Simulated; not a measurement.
# Timings for Si2H2OClF: HF and r²SCAN

Si2H2OClF (SMILES F[Si]=[O+][SiH2]Cl) has 7 atoms, and is taken here with a charge of +1 and with spin multiplicity 2. A run at the r²SCAN-D4/def2-SVP level (92 basis functions) took 2.4 s, on 2 threads of an Intel Xeon Platinum 8259CL (Cascade Lake).

Neighbour distances: Si–Cl 1.96 Å, Si–F 1.58 Å, Si–O 1.54 to 1.77 Å, Si–H 1.45 to 1.46 Å. Single points, run with an electronic-structure code. Settings: unrestricted. Each run used 2 threads of an Intel Xeon Platinum 8259CL (Cascade Lake).

| Method | Basis | Energy (hartree) | Wall time | Notes |
| --- | --- | --- | --- | --- |
| r²SCAN-D4 | def2-SVP (92 functions) | −1214.64307 | 2.4 s | no search from other starts |
| HF | STO-3G (39 functions) | −1198.71488 | 0.40 s |  |

No cost ratio is given, since the runs differ in settings.

The r²SCAN-D4/def2-SVP run was launched with `dft run input.yaml --threads 2 --pin off --max-ram 4350MiB --events-out events.jsonl --progress --plain --runs-dir runs`.

Each time is the wall time of a single run on a shared host, where other jobs can slow it. The times of the program are those of a development build of December 2026. Unless noted, its times include a search for a lower state from other starts. The results hold for the settings shown, and need not be converged.
